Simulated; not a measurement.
# How long does CCSD(T) take for C4H2N2S?

C4H2N2S (SMILES N#Cc1cncs1) has 9 atoms, and is taken here as neutral and with spin multiplicity 1. A run at the CCSD(T)/def2-SVP level (112 basis functions) finished in 11 s, on 2 threads of an Intel Xeon Platinum 8488C (Sapphire Rapids).

Neighbour distances: C–S 1.74 Å, C–N 1.16 to 1.36 Å, C–C 1.38 to 1.42 Å, C–H 1.09 Å. Single points, run with an electronic-structure code. Each one ran with 2 threads of an Intel Xeon Platinum 8488C (Sapphire Rapids).

| Method | Basis | Energy (hartree) | Correlation energy (hartree) | Wall time | Notes |
| --- | --- | --- | --- | --- | --- |
| MP2 | def2-TZVPP (256 functions) | −660.31217 | −1.17143 | 7.5 s | 11 frozen orbitals |
| CCSD(T) | def2-SVP (112 functions) | −659.72576 | −1.02549 | 11 s | 11 frozen orbitals |

No ratio is drawn from the two times, since the runs differ in settings.

Another geometry was used too. Neighbour distances: C–S 1.73 to 1.74 Å, C–N 1.15 to 1.34 Å, C–C 1.38 to 1.40 Å, C–H 1.07 Å. Single point, run with an electronic-structure code. Settings: def2-SVP (112 functions); no search from other starts. r²SCAN-D4 took 1.3 s on 2 threads of an Intel Xeon Platinum 8488C (Sapphire Rapids). Result: energy −660.79832 hartree.

The CCSD(T)/def2-SVP run was launched with `dft run input.yaml --threads 2 --pin off --max-ram 4350MiB --events-out events.jsonl --progress --plain --runs-dir runs`.

Times are wall-clock times, each measured once on a shared host, where other jobs can slow it. The program was a development build of December 2026, and later builds may differ in speed. Unless noted, its times include a search for a lower state from other starts. The results hold for the settings shown, and need not be converged.
